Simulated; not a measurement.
# How long does HSE06 take for Nb3B4?

The system is a crystal of composition Nb3B4. A run at the HSE06 level (7 atoms, 8×8×8 k mesh) took 10 min, on one NVIDIA H100 GPU and 2 threads of an AMD EPYC 7R13 (Zen 3).

Cell: 7 atoms, space group Immm, edges of 7.752 Å, angles of 156.7°, 155.4° and 34.2°, 10.98 Å³ per atom. Single points with forces and stress, run with an electronic-structure code. Settings: no spin polarisation.
- PBE (plane waves to 420 eV with PAW; 8×8×8 mesh): 24 s on 1 thread of an Intel Xeon at 2.5 GHz (Skylake/Cascade Lake); no gap, pressure −7.1 GPa, largest force 2.664 eV/Å
- r²SCAN (plane waves to 500 eV with PAW; 12×12×12 mesh; also bands on a path, fields on a grid and band characters): 83 s on 4 threads of an Intel Xeon at 2.5 GHz (Skylake/Cascade Lake); no gap, pressure −8.7 GPa, largest force 2.705 eV/Å
- HSE06 (plane waves to 420 eV with PAW; 8×8×8 mesh; also bands on a path): 10 min on one NVIDIA H100 GPU and 2 threads of an AMD EPYC 7R13 (Zen 3); no gap, pressure −12.4 GPa, largest force 2.779 eV/Å
- PBE0 (plane waves to 420 eV with PAW; 8×8×8 mesh): 4.4 min on one NVIDIA H100 GPU and 2 threads of an AMD EPYC 7R13 (Zen 3); no gap, pressure −12.5 GPa, largest force 2.823 eV/Å

No ratio to PBE is drawn for r²SCAN, HSE06 or PBE0, since the runs differ in hardware and settings. The forces show that the atoms are well away from equilibrium.

The starting cell is the same as above. Relaxations of cell and atoms, run with an electronic-structure code. Settings: a 12×12×12 k mesh; no spin polarisation.
- PBEsol (plane waves to 1170 eV with PAW (JTH)): 4.3 min on 4 threads of an Arm Neoverse V2; relaxed volume 10.29 Å³/atom, no gap
- r²SCAN (plane waves to 500 eV with PAW): 4.7 min on 4 threads of an Intel Xeon at 2.5 GHz (Skylake/Cascade Lake); relaxed volume 10.46 Å³/atom, no gap

No cost ratio is given, since the runs differ in hardware and settings.

The r²SCAN (relaxation) run was launched with `dft run input.yaml --threads 4 --pin off --max-ram 11264MiB --backend cpu --events-out ev --progress --plain --runs-dir out`.

Times are wall-clock times, each measured once on a shared host, where other jobs can slow it. Other jobs may have used the GPU too. The program was a development build of December 2026, and later builds may differ in speed. The results hold for the settings shown, and need not be converged.
